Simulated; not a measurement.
# Timings for C8H21InO: PBE, PBE0 and more

C8H21InO has 31 atoms, and is taken here as neutral and with spin multiplicity 3, which need not be its ground state. A run at the PBE0-D4/def2-TZVP level (455 basis functions) finished in 1.8 min, on 4 threads of an Arm Neoverse V1.

Neighbour distances include: In–O 2.41 Å, In–C 2.20 to 2.21 Å, C–O 1.42 Å, C–C 1.53 Å. Single points, run with an electronic-structure code. Settings: def2-TZVP (455 functions); unrestricted; no search from other starts; core potential. Each run used 4 threads of an Arm Neoverse V1.

| Method | Energy (hartree) | Wall time | Notes |
| --- | --- | --- | --- |
| PBE-D4 | −582.27816 | 64 s | started from an earlier run |
| r²SCAN-D4 | −582.62917 | 2.3 min | started from an earlier run |
| PBE0-D4 | −582.32636 | 1.8 min |  |

No ratio to PBE-D4 is drawn for r²SCAN-D4 or PBE0-D4, because of different settings or a start from an earlier run.

The PBE0-D4 run was launched with `dft run in.yaml --threads 4 --pin off --events-out ev --progress --plain --max-ram 6963MiB`.

Each time is the wall time of a single run on a shared host, where other jobs can slow it. The program was a development build of December 2026, and later builds may differ in speed. Results belong to these settings; their convergence is not shown here.
